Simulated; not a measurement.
# What PBE0 and CCSD(T) cost for CHGeNSb

CHGeNSb (SMILES N#[C][Sb]=[GeH]) has 5 atoms, and is taken here as neutral and with spin multiplicity 2. A run at the CCSD(T)/def2-SVP level (91 basis functions) took 17 s, on 2 threads of an Intel Xeon 6975P-C (Granite Rapids). Every run below took under a minute.

Neighbour distances: Ge–Sb 2.80 Å, C–Sb 2.14 Å, C–N 1.18 Å, Ge–H 1.61 Å. Single points, run with an electronic-structure code. Settings: unrestricted; core potential. Each one ran with 2 threads of an Intel Xeon 6975P-C (Granite Rapids).
- PBE0 (def2-TZVPD, 193 functions; also forces): 6.9 s; energy −2410.34003 hartree, dipole 3.16 D
- MP2 (def2-TZVPP, 174 functions; 15 frozen orbitals): 11 s; energy −2408.42129 hartree, correlation energy −0.89080 hartree
- CCSD(T) (def2-SVP, 91 functions; 15 frozen orbitals): 17 s; energy −2407.77489 hartree, correlation energy −0.63091 hartree

No ratio to PBE0/def2-TZVPD is drawn for MP2/def2-TZVPP or CCSD(T)/def2-SVP, since the runs differ in settings.

The CCSD(T)/def2-SVP run was launched with `dft run input.yaml --threads 2 --pin off --max-ram 4350MiB --events-out events.jsonl --progress --plain --runs-dir runs`.

Times are wall-clock times, each measured once on a host shared with other jobs, which makes it rough. The times of the program are those of a development build of December 2026. Unless noted, its times include a search for a lower state from other starts. The results hold for the settings shown, and need not be converged.
